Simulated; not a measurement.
# How long does PBE0 take for Ag2F?

Ag2F has 3 atoms, and is taken here with a charge of −1 and with spin multiplicity 3, which need not be its ground state. A run at the PBE0-D4/def2-TZVPD level (120 basis functions) needed 2.1 s, on 4 threads of an Arm Neoverse V1.

Neighbour distances: Ag–Ag 2.72 Å, Ag–F 2.22 Å. Single points, computed with an electronic-structure code. Settings: def2-TZVPD (120 functions); unrestricted; no search from other starts; core potential. Each run used 4 threads of an Arm Neoverse V1.
- PBE-D4 (started from an earlier run): 1.6 s; energy −393.85695 hartree
- r²SCAN-D4 (started from an earlier run): 3.7 s; energy −393.98263 hartree
- PBE0-D4: 2.1 s; energy −393.80925 hartree

No ratio to PBE-D4 is drawn for r²SCAN-D4 or PBE0-D4, because of different settings or a start from an earlier run. The highest filled level lies above zero in at least one run, where the extra charge is then held only by the finite basis.

The PBE0-D4 run was launched with `dft run in.yaml --threads 4 --pin off --events-out ev --progress --plain --max-ram 3916MiB`.

Each time is the wall time of a single run on a host shared with other jobs, which makes it rough. The program was a development build of December 2026, and later builds may differ in speed. Results belong to these settings; their convergence is not shown here.
